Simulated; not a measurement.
# Ti5Sn19O48 at 2 levels of theory: results, times and hardware

The system is a periodic cell of composition Ti5Sn19O48. A run at the HSE06 level (72 atoms, 1×1×1 k mesh) finished in 5.7 min, on 7 threads of an Arm Neoverse V2.

Starting cell: 72 atoms, space group P1, edges of 9.471, 9.471 and 9.481 Å, angles of 90°, 11.81 Å³ per atom. Relaxation of the atoms and part of the cell, computed with an electronic-structure code. Further output: populations. Settings: plane waves to 420 eV with PAW; a 1×1×1 shifted k mesh; no spin polarisation. PBEsol took 69 s on 7 threads of an Arm Neoverse V2. Result: relaxed volume 11.81 Å³/atom, gap 2.71 eV.

Another cell: 72 atoms, space group P1, edges of 9.487, 9.482 and 9.454 Å, angles of 90°, 11.81 Å³ per atom. Single point with forces, populations and analysis of states, run with an electronic-structure code. Settings: plane waves to 420 eV with PAW; a 1×1×1 k mesh; no spin polarisation. HSE06 took 5.7 min on 7 threads of an Arm Neoverse V2. Result: gap 3.50 eV, largest force 0.334 eV/Å.

Each time is the wall time of a single run on a host shared with other jobs, which makes it rough. The program was a development build of December 2026, and later builds may differ in speed. Gaps are read on the k mesh, which can miss the band edges. Results belong to these settings; their convergence is not shown here.
